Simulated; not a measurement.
# The cost of calculations on HfTi3O8

The system is a crystal of composition HfTi3O8. A run at the r²SCAN level (12 atoms, 8×8×4 k mesh) took 4.0 min, on 4 threads of an Arm Neoverse N1. Every run below took under five minutes.

Cell: 12 atoms, space group P-4m2, edges of 3.858, 3.858 and 9.937 Å, angles of 90°, 12.33 Å³ per atom. Single points with forces and stress, computed with an electronic-structure code. Settings: no spin polarisation. Hardware for each run: 4 threads of an Arm Neoverse N1.
- PBE (plane waves to 420 eV with PAW; 4×4×2 mesh): 6.0 s; gap 2.09 eV, pressure 0.0 GPa, largest force 0.009 eV/Å
- r²SCAN (plane waves to 500 eV with PAW; 8×8×4 mesh; also bands on a path, DOS and populations): 4.0 min; gap 2.45 eV, pressure −4.6 GPa, largest force 0.113 eV/Å

No ratio is drawn from the two times, since the runs differ in settings.

The r²SCAN run was launched with `dft run input.yaml --threads 4 --pin off --max-ram 8192MiB --backend cpu --events-out ev --progress --plain --runs-dir out`.

Times are wall-clock times, each measured once on a host shared with other jobs, which makes it rough. The program was a development build of December 2026, and later builds may differ in speed. Gaps are read on the k mesh, which can miss the band edges. Results belong to these settings; their convergence is not shown here.
